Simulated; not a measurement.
# How long does RPA@PBE take for Li6H7?

Li6H7 has 13 atoms, and is taken here with a charge of −1 and with spin multiplicity 5, which need not be its ground state. A run at the RPA@PBE/def2-TZVPD level (165 basis functions) took 5.5 s, on 4 threads of an Arm Neoverse V2, building on an earlier run.

Neighbour distances: Li–Li 2.42 to 2.83 Å, Li–H 1.73 to 1.99 Å, H–H 0.75 Å. No bond of normal length joins Li6H4, H2 and H, which come within 0.81 Å. Single points, computed with an electronic-structure code. Settings: unrestricted; no search from other starts. Each run used 4 threads of an Arm Neoverse V2.

| Method | Basis | Energy (hartree) | Correlation energy (hartree) | Wall time | Notes |
| --- | --- | --- | --- | --- | --- |
| BLYP-D4 | def2-TZVPD (165 functions) | −49.25206 | – | 3.0 s | started from an earlier run |
| PBE-D4 | def2-TZVPD (165 functions) | −49.12796 | – | 2.8 s | started from an earlier run |
| r²SCAN-D4 | def2-TZVPD (165 functions) | −49.24532 | – | 5.5 s | started from an earlier run |
| HF | STO-3G (37 functions) | −47.88704 | – | 0.15 s |  |
| PBE0-D4 | def2-TZVPD (165 functions) | −49.16062 | – | 3.4 s | started from an earlier run |
| r²SCAN0-D4 | def2-TZVPD (165 functions) | −49.24103 | – | 6.5 s | started from an earlier run |
| r²SCANh-D4 | def2-TZVPD (165 functions) | −49.24339 | – | 6.5 s | started from an earlier run |
| PBE-QIDH | def2-TZVPD (165 functions) | −49.16209 | – | 4.3 s | no frozen orbitals; started from an earlier run |
| RPA@PBE | def2-TZVPD (165 functions) | −49.49860 | −0.80977 | 5.5 s | no frozen orbitals; started from an earlier run |

No ratio to PBE-D4/def2-TZVPD is drawn for the higher levels, because of a start from an earlier run. The highest filled level lies above zero in at least one run, where the extra charge is then held only by the finite basis.

The RPA@PBE/def2-TZVPD run was launched with `dft run in.yaml --threads 4 --pin off --events-out ev --progress --plain --max-ram 3916MiB`.

Times are wall-clock times, each measured once on a shared host, where other jobs can slow it. The program was a development build of December 2026, and later builds may differ in speed. The results hold for the settings shown, and need not be converged.
